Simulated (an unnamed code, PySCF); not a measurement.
# What r²SCAN and CCSD(T) cost for C6H9OP

C6H9OP (SMILES O=C=PC1CCCC1) has 17 atoms, and is taken here as neutral and with spin multiplicity 1. A run at the CCSD(T)/def2-SVP level (161 basis functions) needed 78 s in the unnamed code, on 2 threads of an Intel Xeon at 2.7 GHz.

Neighbour distances: C–P 1.67 to 1.93 Å, C–O 1.17 Å, C–C 1.53 to 1.55 Å, C–H 1.10 to 1.11 Å. Single points, computed with the unnamed code. Each one ran with 2 threads of an Intel Xeon at 2.7 GHz.

| Method | Basis | Energy (hartree) | Correlation energy (hartree) | Wall time | Notes |
| --- | --- | --- | --- | --- | --- |
| MP2 | def2-TZVPP (385 functions) | −649.52023 | −1.38153 | 28 s | 12 frozen orbitals |
| CCSD(T) | def2-SVP (161 functions) | −648.91232 | −1.23895 | 78 s | 12 frozen orbitals |

No cost ratio is given, since the runs differ in settings.

Another geometry was used too. Neighbour distances: C–P 1.64 to 1.89 Å, C–O 1.16 Å, C–C 1.52 to 1.54 Å, C–H 1.09 to 1.10 Å. NMR calculation with field gradients and a triplet excitation, run with PySCF 2.14.0 (with in-house routines). Settings: pcSseg-1 (188 functions); density fitting; PBE0. Result: mean C shielding 120.0 ppm, mean H shielding 29.88 ppm, HOMO–LUMO gap 4.63 eV.

Another geometry was used too. Neighbour distances: C–P 1.64 to 1.90 Å, C–O 1.16 Å, C–C 1.52 to 1.54 Å, C–H 1.09 Å. Single point, computed with the unnamed code. Settings: def2-SVP (161 functions); no search from other starts. r²SCAN-D4 took 4.8 s on 2 threads of an Intel Xeon at 2.7 GHz. Result: energy −650.07215 hartree, HOMO–LUMO gap 2.93 eV.

The CCSD(T)/def2-SVP run was launched with `dft run input.yaml --threads 2 --pin off --max-ram 5220MiB --events-out events.jsonl --progress --plain --runs-dir runs`.

Each time is the wall time of a single run on a shared host, where other jobs can slow it. The unnamed code was a development build of December 2026, and later builds may differ in speed. Unless noted, its times include a search for a lower state from other starts. The results hold for the settings shown, and need not be converged.
